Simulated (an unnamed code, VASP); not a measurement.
Li2MnO2 at 4 levels of theory: results, times and hardware

The system is a crystal of composition Li2MnO2.

Starting cell: 5 atoms, space group P-3m1, edges of 3.195, 3.195 and 5.303 Å, angles of 90°, 90° and 120°, 9.38 Å³ per atom. Relaxations of cell and atoms, run with the unnamed code. Further output: populations. Settings: a 6×6×4 k mesh; spin-polarised.

Method  Basis        Relaxed volume (Å³/atom)  Gap (eV)  Net moment (μB)  Wall time  Hardware
PBE     PAW, 420 eV  9.41                      1.20      5.00             49 s       1 thread, Intel Xeon at 2.5 GHz (Skylake/Cascade Lake)
PBEsol  PAW, 420 eV  9.08                      0.97      5.00             13 s       1 thread, virtual AMD Turin (Zen 5)
r²SCAN  PAW, 500 eV  9.12                      2.26      5.00             22 s       2 threads, Arm Neoverse V2

No ratio to PBE is drawn for r²SCAN, since the runs differ in hardware and settings.

Another cell: 5 atoms, space group P-3m1, edges of 3.234, 3.234 and 5.368 Å, angles of 90°, 90° and 120°, 9.72 Å³ per atom. Single point with forces, stress and populations, computed with VASP 6.6.1. Settings: plane waves to 650 eV with PAW (Li_sv, Mn_pv, O); a 4×4×2 k mesh; spin-polarised. PBE0 result: gap 4.39 eV, pressure −7.3 GPa, largest force 0.840 eV/Å, net moment 5.00 μB.

The forces show that the atoms are well away from equilibrium.

Each step of the PBE0 run was launched with:
    mpirun -np 4 vasp_std > vasp.out

Times are wall-clock times, each measured once on a shared host, where other jobs can slow it. The unnamed code was a development build of December 2026, and later builds may differ in speed. With spin, its times can include a search for a lower state. Gaps are read on the k mesh, which can miss the band edges. Some runs may not have reached the lowest state. Results belong to these settings; their convergence is not shown here.
